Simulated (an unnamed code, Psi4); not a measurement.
# The cost of calculations on C2H3N

C2H3N (SMILES C=C[N]) has 6 atoms, and is taken here as neutral and with spin multiplicity 1. A run at the CCSD/def2-SVPD level (84 basis functions) finished in 41 s in Psi4, on 1 thread of an AMD EPYC 7R43 (Zen 3).

Neighbour distances: C–N 1.26 Å, C–C 1.39 Å, C–H 1.07 to 1.10 Å. Single points, run with Psi4 1.11. Settings: def2-SVPD (84 functions).

| Method | Energy (hartree) | Correlation energy (hartree) | HOMO–LUMO gap (eV) | Dipole (D) | Wall time | Hardware | Notes |
| --- | --- | --- | --- | --- | --- | --- | --- |
| HF | −131.65010 | – | 8.51 | 1.41 | 3.6 s | 1 thread, AMD EPYC 7R43 (Zen 3) |  |
| B3LYP | −132.50356 | – | 1.37 | 2.83 | 20 s | 1 thread, Intel Xeon Platinum 8488C (Sapphire Rapids) | also forces |
| PBE0 | −132.33361 | – | 1.75 | 2.77 | 20 s | 1 thread, Intel Xeon Platinum 8488C (Sapphire Rapids) |  |
| MP2 | −132.05723 | −0.40713 | – | – | 5.7 s | 1 thread, AMD EPYC 7R43 (Zen 3) | 3 frozen orbitals |
| CCSD | −132.09870 | −0.44860 | – | – | 41 s | 1 thread, AMD EPYC 7R43 (Zen 3) | 3 frozen orbitals |

With matching settings and hardware, CCSD took about 7.1 times as long as MP2. MP2 gives 91 % of the correlation energy of CCSD.

Neighbour distances at the start: C–N 1.13 Å, C–C 1.40 Å, C–H 1.09 to 1.14 Å. Geometry optimisation, run with the unnamed code. Settings: 6-31G* (51 functions); unrestricted; r²SCAN-D4. Result: energy −132.66850 hartree, dipole 3.91 D.

The CCSD/def2-SVPD run was launched with `python calc.py`.

Each time is the wall time of a single run on a host shared with other jobs, which makes it rough. The unnamed code was a development build of December 2026. The results hold for the settings shown, and need not be converged.
